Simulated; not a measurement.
# CH4ClGaSe: results and run times by method

CH4ClGaSe (SMILES Cl[CH2][GaH][SeH]) has 8 atoms, and is taken here as neutral and with spin multiplicity 1. A run at the CCSD(T)/def2-TZVPP level (225 basis functions) took 51 s, on 4 threads of an Intel Xeon 6975P-C (Granite Rapids). Every run below took under a minute.

Neighbour distances include: Ga–Se 2.32 Å, Ga–C 1.98 Å, C–Cl 1.80 Å, Se–H 1.47 Å. Single points, run with an electronic-structure code. Each run used 4 threads of an Intel Xeon 6975P-C (Granite Rapids).

| Method | Basis | Energy (hartree) | Correlation energy (hartree) | HOMO–LUMO gap (eV) | Dipole (D) | Wall time | Notes |
| --- | --- | --- | --- | --- | --- | --- | --- |
| PBE-D4 | def2-TZVPP (225 functions) | −4826.29107 | – | 4.04 | 1.78 | 1.8 s | also forces |
| r²SCAN-D4 | def2-TZVPP (225 functions) | −4827.10736 | – | 4.53 | 1.90 | 3.0 s | also forces |
| B3LYP-D4 | def2-TZVPP (225 functions) | −4827.29795 | – | 5.44 | 1.87 | 3.9 s | also forces |
| PBE0-D4 | def2-TZVPP (225 functions) | −4826.45095 | – | 5.91 | – | 2.6 s |  |
| ωB97X-V | def2-TZVPP (225 functions) | −4826.70396 | – | 10.08 | – | 6.5 s |  |
| B2PLYP | def2-TZVPP (225 functions) | −4826.26826 | – | – | – | 4.7 s | 24 frozen orbitals |
| MP2 | def2-QZVPP (425 functions) | −4824.39900 | −1.44707 | – | – | 17 s | 24 frozen orbitals |
| CCSD(T) | def2-TZVPP (225 functions) | −4823.78412 | −0.93422 | – | – | 51 s | 24 frozen orbitals |

With matching settings and hardware, r²SCAN-D4/def2-TZVPP took about 1.6 times as long as PBE-D4/def2-TZVPP, and B3LYP-D4/def2-TZVPP about 2.2 times. No ratio to PBE-D4/def2-TZVPP is drawn for the other higher levels, since the runs differ in settings.

The CCSD(T)/def2-TZVPP run was launched with `dft run in.yaml --threads 4 --pin off --events-out ev --progress --plain --max-ram 10444MiB`.

Times are wall-clock times, each measured once on a shared host, where other jobs can slow it. The times of the program are those of a development build of December 2026. Unless noted, its times include a search for a lower state from other starts. The results hold for the settings shown, and need not be converged.
